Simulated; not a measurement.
# Timings for BSnNH6OF: HF and r²SCAN

BSnNH6OF has 11 atoms, and is taken here with a charge of +1 and with spin multiplicity 1. A run at the r²SCAN-D4/def2-SVP level (112 basis functions) needed 1.9 s, on 2 threads of an Arm Neoverse V1. Every run below took under ten seconds.

Neighbour distances include: Sn–N 2.42 Å, B–F 1.41 Å, B–O 1.29 Å, Sn–H 1.85 Å. No bond of normal length joins BH2OF and SnNH4, which come within 2.49 Å. Single points, run with an electronic-structure code. Each one ran with 2 threads of an Arm Neoverse V1.

| Method | Basis | Energy (hartree) | Wall time | Notes |
| --- | --- | --- | --- | --- |
| r²SCAN-D4 | def2-SVP (112 functions) | −472.20549 | 1.9 s | no search from other starts; core potential |
| HF | STO-3G (53 functions) | −6216.73295 | 0.48 s |  |

No cost ratio is given, since the runs differ in settings.

The r²SCAN-D4/def2-SVP run was launched with `dft run input.yaml --threads 2 --pin off --max-ram 4350MiB --events-out events.jsonl --progress --plain --runs-dir runs`.

Each time is the wall time of a single run on a host shared with other jobs, which makes it rough. The times of the program are those of a development build of December 2026. Unless noted, its times include a search for a lower state from other starts. The results hold for the settings shown, and need not be converged.
